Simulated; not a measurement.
# The cost of calculations on CH9GaSi2

CH9GaSi2 (SMILES C[SiH2][GaH][SiH3]) has 13 atoms, and is taken here as neutral and with spin multiplicity 1. A run at the CCSD(T)/def2-TZVPP level (289 basis functions) took 5.4 min, on 4 threads of an Arm Neoverse V1.

Neighbour distances include: Ga–Si 2.42 Å, Si–C 1.88 Å, Ga–H 1.58 Å, Si–H 1.49 Å. Single points, computed with an electronic-structure code. Each one ran with 4 threads of an Arm Neoverse V1.

| Method | Basis | Energy (hartree) | Correlation energy (hartree) | HOMO–LUMO gap (eV) | Dipole (D) | Wall time | Notes |
| --- | --- | --- | --- | --- | --- | --- | --- |
| BLYP-D4 | def2-TZVPP (289 functions) | −2547.42863 | – | 2.92 | – | 3.2 s |  |
| revPBE-D4 | def2-TZVPP (289 functions) | −2547.13824 | – | 3.05 | – | 3.0 s |  |
| B97M-V | def2-TZVPP (289 functions) | −2546.87219 | – | 3.29 | – | 14 s |  |
| r²SCAN-D4 | def2-TZVPP (289 functions) | −2547.29350 | – | 3.37 | 1.23 | 6.5 s | also forces |
| HSE06-D4 | def2-TZVPP (289 functions) | −2546.82259 | – | 4.00 | – | 6.0 s |  |
| PBE0-D4 | def2-TZVPP (289 functions) | −2546.84048 | – | 4.75 | – | 5.5 s |  |
| ωB97X-V | def2-TZVPP (289 functions) | −2547.10537 | – | 8.82 | – | 13 s |  |
| B2PLYP | def2-TZVPP (289 functions) | −2546.72700 | – | – | – | 9.0 s | 20 frozen orbitals |
| MP2 | def2-QZVPP (556 functions) | −2545.25442 | −0.94268 | – | – | 38 s | 20 frozen orbitals |
| RPA@PBE | def2-TZVPP (289 functions) | −2545.38100 | −1.20173 | – | – | 7.5 s | 20 frozen orbitals |
| CCSD(T) | def2-TZVPP (289 functions) | −2545.00591 | −0.75418 | – | – | 5.4 min | 20 frozen orbitals |

With matching settings and hardware, B2PLYP/def2-TZVPP took about 2.8 times as long as BLYP-D4/def2-TZVPP, RPA@PBE/def2-TZVPP about 2.3 times and CCSD(T)/def2-TZVPP about 100 times. No ratio to BLYP-D4/def2-TZVPP is drawn for r²SCAN-D4/def2-TZVPP or MP2/def2-QZVPP, since the runs differ in settings.

The CCSD(T)/def2-TZVPP run was launched with `dft run in.yaml --threads 4 --pin off --events-out ev --progress --plain --max-ram 10444MiB`.

Each time is the wall time of a single run on a shared host, where other jobs can slow it. The times of the program are those of a development build of December 2026. Unless noted, its times include a search for a lower state from other starts. Results belong to these settings; their convergence is not shown here.
